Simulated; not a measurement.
# The cost of calculations on C3H10O3

C3H10O3 has 16 atoms, and is taken here with a charge of +1 and with spin multiplicity 2. A run at the B2PLYP/def2-TZVPP level finished in 19 s, on 8 threads of an Arm Neoverse N1. Every run below took under a minute.

Neighbour distances: C–O 1.40 to 1.43 Å, C–C 1.51 to 1.52 Å, O–H 0.96 to 0.97 Å, C–H 1.09 to 1.10 Å. No bond of normal length joins C3H8O2 and H2O, which come within 1.83 Å. Single points, computed with an electronic-structure code. Settings: def2-TZVPP; unrestricted. Hardware for each run: 8 threads of an Arm Neoverse N1.

| Method | Energy (hartree) | Wall time | Notes |
| --- | --- | --- | --- |
| PBE-D4 | −345.42357 | 22 s |  |
| r²SCAN-D4 | −345.62999 | 39 s |  |
| B3LYP-D4 | −345.82801 | 24 s |  |
| PBE0-D4 | −345.42483 | 22 s |  |
| ωB97M-V | −345.65616 | 46 s |  |
| B2PLYP | −345.53581 | 19 s | 6 frozen orbitals |

No ratio to PBE-D4 is drawn for the higher levels, because of searches for a lower state.

The B2PLYP run was launched with `dft run input.yaml --threads 8 --pin off --max-ram 22528MiB --backend cpu --events-out ev --progress --plain --runs-dir out`.

Each time is the wall time of a single run on a shared host, where other jobs can slow it. The times of the program are those of a development build of December 2026. Unless noted, its times include a search for a lower state from other starts. Results belong to these settings; their convergence is not shown here.
